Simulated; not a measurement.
What PBE and CCSD(T) cost for C2H8O2Si

C2H8O2Si (SMILES OCC[SiH2]O) has 13 atoms, and is taken here as neutral and with spin multiplicity 1. A run at the CCSD(T)/def2-TZVPP level (278 basis functions) needed 3.2 min, on 4 threads of an Arm Neoverse V2.

Neighbour distances include: Si–O 1.64 Å, Si–C 1.88 Å, C–O 1.43 Å, C–C 1.51 Å. Single points, run with an electronic-structure code. Hardware for each run: 4 threads of an Arm Neoverse V2.

Method     Basis                       Energy (hartree)  Correlation energy (hartree)  HOMO–LUMO gap (eV)  Dipole (D)  Wall time  Notes
PBE-D4     def2-TZVPP (278 functions)  −520.70207        –                             6.21                3.44        2.8 s      also forces
r²SCAN-D4  def2-TZVPP (278 functions)  −520.97265        –                             7.19                3.49        6.0 s      also forces
PBE0-D4    def2-TZVPP (278 functions)  −520.74650        –                             8.56                –           3.6 s
ωB97M-V    def2-TZVPP (278 functions)  −521.00626        –                             12.32               3.54        14 s       also forces
ωB97X-V    def2-TZVPP (278 functions)  −521.00408        –                             12.91               –           9.0 s
B2PLYP     def2-TZVPP (278 functions)  −520.82727        –                             –                   –           7.0 s      9 frozen orbitals
MP2        def2-QZVPP (538 functions)  −520.26047        −1.02949                      –                   –           31 s       9 frozen orbitals
CCSD(T)    def2-TZVPP (278 functions)  −520.24710        −1.03641                      –                   –           3.2 min    9 frozen orbitals

On like hardware and at like settings, r²SCAN-D4/def2-TZVPP took about 2.1 times as long as PBE-D4/def2-TZVPP, and ωB97M-V/def2-TZVPP about 4.8 times. No ratio to PBE-D4/def2-TZVPP is drawn for the other higher levels, since the runs differ in settings.

The CCSD(T)/def2-TZVPP run was launched with:
    dft run in.yaml --threads 4 --pin off --events-out ev --progress --plain --max-ram 10444MiB

Times are wall-clock times, each measured once on a host shared with other jobs, which makes it rough. The times of the program are those of a development build of December 2026. Unless noted, its times include a search for a lower state from other starts. Results belong to these settings; their convergence is not shown here.
